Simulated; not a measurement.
# B9H10SCl: results and run times by method

B9H10SCl has 21 atoms, and is taken here as neutral and with spin multiplicity 1. A run at the B3LYP-D4/6-31G level (127 basis functions) needed 2.3 s, on one NVIDIA H100 GPU and 2 threads of an AMD EPYC 7R13 (Zen 3). Every run below took under ten seconds.

Neighbour distances: B–Cl 1.78 Å, B–S 1.88 to 1.98 Å, B–B 1.73 to 1.92 Å, B–H 1.20 to 1.37 Å. Single points, run with an electronic-structure code. Settings: no search from other starts. Hardware for each run: one NVIDIA H100 GPU and 2 threads of an AMD EPYC 7R13 (Zen 3).

| Method | Basis | Energy (hartree) | HOMO–LUMO gap (eV) | Wall time |
| --- | --- | --- | --- | --- |
| HF | 6-31G (127 functions) | −1084.81058 | 9.70 | 1.2 s |
| B3LYP-D4 | 6-31G (127 functions) | −1088.12959 | 4.16 | 2.3 s |
| CAM-B3LYP | cc-pVDZ (212 functions) | −1088.02216 | – | 3.3 s |

No ratio to HF/6-31G is drawn for B3LYP-D4/6-31G or CAM-B3LYP/cc-pVDZ, because of different settings or a GPU on a shared host.

The B3LYP-D4/6-31G run was launched with `dft run in.yaml --threads 2 --pin off --events-out ev --progress --plain --max-ram 32768MiB --backend cuda --devices 0, --max-vram 18GiB`.

Each time is the wall time of a single run on a shared host, where other jobs can slow it. Other jobs may have used the GPU too. The program was a development build of December 2026, and later builds may differ in speed. The results hold for the settings shown, and need not be converged.
